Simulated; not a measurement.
Timings for TiGe: PBE and r²SCAN

The system is a crystal of composition TiGe. A run at the r²SCAN level (4 atoms, 10×10×10 k mesh) took 55 s, on 1 thread of an Arm Neoverse V2.

Cell: 4 atoms, space group Cmcm, edges of 5.148, 5.148 and 3.716 Å, angles of 90°, 90° and 138.7°, 16.25 Å³ per atom. Single points with forces and stress, computed with an electronic-structure code. Settings: a 10×10×10 k mesh; no spin polarisation. Each run used 1 thread of an Arm Neoverse V2.

Method  Basis        Gap (eV)  Pressure (GPa)  Largest force (eV/Å)  Wall time  Notes
PBE     PAW, 420 eV  none      0.0             0.005                 86 s       also bands on a path, DOS, Bader charges, populations and fields on a grid
r²SCAN  PAW, 500 eV  none      −2.3            0.040                 55 s

No ratio is drawn from the two times, since the runs differ in settings.

The r²SCAN run was launched with:
    dft run input.yaml --threads 1 --pin off --max-ram 2560MiB --backend cpu --events-out ev --progress --plain --runs-dir out

Times are wall-clock times, each measured once on a host shared with other jobs, which makes it rough. The times of the program are those of a development build of December 2026. The results hold for the settings shown, and need not be converged.
